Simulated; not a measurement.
# The cost of calculations on Si47C47F

The system is a supercell of composition Si47C47F with a charge of +2 per cell. A run at the HSE06 level (95 atoms, 1×1×1 shifted k mesh) took 9.8 min, on 8 threads of an Arm Neoverse V1, building on an earlier run. Every run below took under ten minutes.

Cell: 95 atoms, edges of 10.718, 10.718 and 10.129 Å, angles of 90°, 90° and 120°, 10.61 Å³ per atom. Single points with forces, run with an electronic-structure code. Settings: spin-polarised; total moment held.
- PBE (plane waves to 420 eV with PAW (an earlier set); 2×2×2 shifted mesh; started from an earlier run; also populations, field gradients and analysis of states): 16 s on one NVIDIA H100 GPU and 4 threads of an AMD EPYC 7R13 (Zen 3); gap 0.22 eV, largest force 0.049 eV/Å, net moment 3.00 μB
- r²SCAN (plane waves to 500 eV with PAW (an earlier set); 1×1×1 shifted mesh): 6.0 s on one NVIDIA H100 GPU and 4 threads of an AMD EPYC 7R13 (Zen 3); gap 0.81 eV, largest force 0.258 eV/Å, net moment 3.00 μB
- HSE06 (plane waves to 420 eV with PAW (an earlier set); 1×1×1 shifted mesh; started from an earlier run; also populations, field gradients and analysis of states): 9.8 min on 8 threads of an Arm Neoverse V1; gap 1.47 eV, largest force 0.319 eV/Å, net moment 3.00 μB
- HSE06 (plane waves to 420 eV with PAW (an earlier set); 1×1×1 shifted mesh; started from an earlier run; also populations, field gradients and analysis of states): 39 s on one NVIDIA H100 GPU and 4 threads of an AMD EPYC 7R13 (Zen 3); gap 1.47 eV, largest force 0.319 eV/Å, net moment 3.00 μB

No ratio to PBE is drawn for r²SCAN, HSE06 (CPU) or HSE06 (GPU), since the runs differ in hardware or settings.

The HSE06 (CPU) run was launched with `dft run input.yaml --threads 8 --pin off --max-ram 18841MiB --backend cpu --events-out ev --progress --plain --runs-dir out`.

Each time is the wall time of a single run on a host shared with other jobs, which makes it rough. Other jobs may have used the GPU too. The program was a development build of December 2026, and later builds may differ in speed. With spin, its times can include a search for a lower state. Gaps lie between the cell's highest filled and lowest empty level on the k mesh. The results hold for the settings shown, and need not be converged.
